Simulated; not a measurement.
# CH5AlSSi: results and run times by method

CH5AlSSi has 9 atoms, and is taken here as neutral and with spin multiplicity 1. A run at the CCSD(T)/def2-TZVPP level (227 basis functions) took 91 s, on 2 threads of an Arm Neoverse V1. Every run below took under five minutes.

Neighbour distances include: Al–S 2.37 Å, C–S 1.64 Å, Si–C 1.86 Å, Al–C 1.98 Å. Single points, computed with an electronic-structure code. Hardware for each run: 2 threads of an Arm Neoverse V1.

| Method | Basis | Energy (hartree) | Correlation energy (hartree) | HOMO–LUMO gap (eV) | Wall time | Notes |
| --- | --- | --- | --- | --- | --- | --- |
| LDA | def2-TZVPP (227 functions) | −967.24818 | – | 1.57 | 2.0 s |  |
| BLYP-D4 | def2-TZVPP (227 functions) | −971.22622 | – | 1.67 | 3.3 s |  |
| B97M-V | def2-TZVPP (227 functions) | −971.00619 | – | 2.06 | 13 s |  |
| r²SCAN+rVV10 | def2-TZVPP (227 functions) | −971.04102 | – | – | 9.0 s |  |
| HSE06-D4 | def2-TZVPP (227 functions) | −970.78463 | – | 2.90 | 5.5 s |  |
| PBE0-D4 | def2-TZVPP (227 functions) | −970.80760 | – | 3.68 | 4.8 s |  |
| ωB97X-V | def2-TZVPP (227 functions) | −971.07196 | – | 8.20 | 14 s |  |
| PBE-QIDH | def2-TZVPP (227 functions) | −970.53450 | – | – | 9.5 s | 16 frozen orbitals |
| MP2 | def2-QZVPP (417 functions) | −969.77322 | −0.57364 | – | 33 s | 16 frozen orbitals |
| RPA@PBE | def2-TZVPP (227 functions) | −970.08509 | −0.97520 | – | 7.0 s | 16 frozen orbitals |
| CCSD(T) | def2-TZVPP (227 functions) | −969.78579 | −0.61537 | – | 91 s | 16 frozen orbitals |

At the same numerical settings on the same kind of machine, PBE-QIDH/def2-TZVPP took about 4.9 times as long as LDA/def2-TZVPP, RPA@PBE/def2-TZVPP about 3.6 times and CCSD(T)/def2-TZVPP about 46 times. No ratio to LDA/def2-TZVPP is drawn for MP2/def2-QZVPP, since the runs differ in settings.

The CCSD(T)/def2-TZVPP run was launched with `dft run in.yaml --threads 2 --pin off --events-out ev --progress --plain --max-ram 4352MiB`.

Times are wall-clock times, each measured once on a shared host, where other jobs can slow it. The program was a development build of December 2026, and later builds may differ in speed. Unless noted, its times include a search for a lower state from other starts. The results hold for the settings shown, and need not be converged.
